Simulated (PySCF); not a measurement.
# How long does PBE0 take for C8H14O?

C8H14O (SMILES OC1CC2CCCCC12) has 23 atoms, and is taken here as neutral and with spin multiplicity 1. A run at the PBE0/def2-SVP level (196 basis functions) finished in 27 s in PySCF, on 1 thread of an Arm Neoverse N1. Every run below took under a minute.

Neighbour distances: C–O 1.40 Å, C–C 1.51 to 1.55 Å, O–H 0.96 Å, C–H 1.09 to 1.10 Å. NMR calculation, run with PySCF 2.14.0 (with in-house routines). Settings: 6-31G* (154 functions); density fitting. B97-2 took 39 s on 1 thread of an Arm Neoverse N1. Result: mean C shielding 156.4 ppm, mean H shielding 30.73 ppm, HOMO–LUMO gap 9.33 eV.

The geometry is the same as above. Single point, run with PySCF 2.14.0 (with in-house routines). Settings: def2-SVP (196 functions); density fitting. PBE0 took 27 s on 1 thread of an Arm Neoverse N1. Result: energy −387.74345 hartree, HOMO–LUMO gap 9.00 eV, dipole 1.29 D.

Each time is the wall time of a single run on a shared host, where other jobs can slow it. Results belong to these settings; their convergence is not shown here.
